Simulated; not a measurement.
Timings for Fe12: PBE and r²SCAN

The system is an interface cell of composition Fe12. A relaxation of the atoms and part of the cell at the r²SCAN level (12 atoms, 14×14×5 k mesh) took 26 min, on 4 threads of an Intel Xeon Platinum 8488C (Sapphire Rapids).

Starting cell: 12 atoms, edges of 2.867, 4.754 and 11.372 Å, angles of 90°, 90° and 107.5°. Relaxation of the atoms and part of the cell, run with an electronic-structure code. Further output: populations. Settings: plane waves to 500 eV with PAW (an earlier set); a 14×14×5 k mesh; spin-polarised. r²SCAN took 26 min on 4 threads of an Intel Xeon Platinum 8488C (Sapphire Rapids). Result: no gap, net moment 32.88 μB.

Another structure of this composition, at the start: 12 atoms, edges of 2.831, 4.695 and 11.230 Å, angles of 90°, 90° and 107.5°. Relaxation of the atoms and part of the cell, run with an electronic-structure code. Further output: populations and fields on a grid. Settings: plane waves to 600 eV with PAW (an earlier set); a 14×14×6 k mesh; spin-polarised. PBE took 7.9 min on 8 threads of an AMD EPYC 9R45 (Zen 5). Result: no gap, net moment 25.60 μB.

The r²SCAN run was launched with:
    dft run input.yaml --threads 4 --pin off --max-ram 12288MiB --backend cpu --events-out ev --progress --plain --runs-dir out

Each time is the wall time of a single run on a shared host, where other jobs can slow it. The times of the program are those of a development build of December 2026. With spin, its times can include a search for a lower state. Some runs may not have reached the lowest state. The results hold for the settings shown, and need not be converged.
